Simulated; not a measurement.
# Timings for C2H6Be2F2: PBE, PBE0 and more

C2H6Be2F2 has 12 atoms, and is taken here with a charge of +1 and with spin multiplicity 2. A run at the PBE0-D4/def2-TZVP level (198 basis functions) finished in 4.2 s, on 4 threads of an Arm Neoverse V1, building on an earlier run.

Neighbour distances: Be–F 1.60 Å, Be–C 1.68 Å, Be–Be 2.29 Å, C–H 1.10 to 1.11 Å. Single points, run with an electronic-structure code. Settings: def2-TZVP (198 functions); unrestricted; no search from other starts; started from an earlier run. Each one ran with 4 threads of an Arm Neoverse V1.
- PBE-D4: 3.0 s; energy −308.60317 hartree
- r²SCAN-D4: 7.5 s; energy −308.82023 hartree
- PBE0-D4: 4.2 s; energy −308.61368 hartree

No ratio to PBE-D4 is drawn for r²SCAN-D4 or PBE0-D4, because of a start from an earlier run.

The PBE0-D4 run was launched with `dft run in.yaml --threads 4 --pin off --events-out ev --progress --plain --max-ram 3916MiB`.

Times are wall-clock times, each measured once on a host shared with other jobs, which makes it rough. The times of the program are those of a development build of December 2026. Results belong to these settings; their convergence is not shown here.
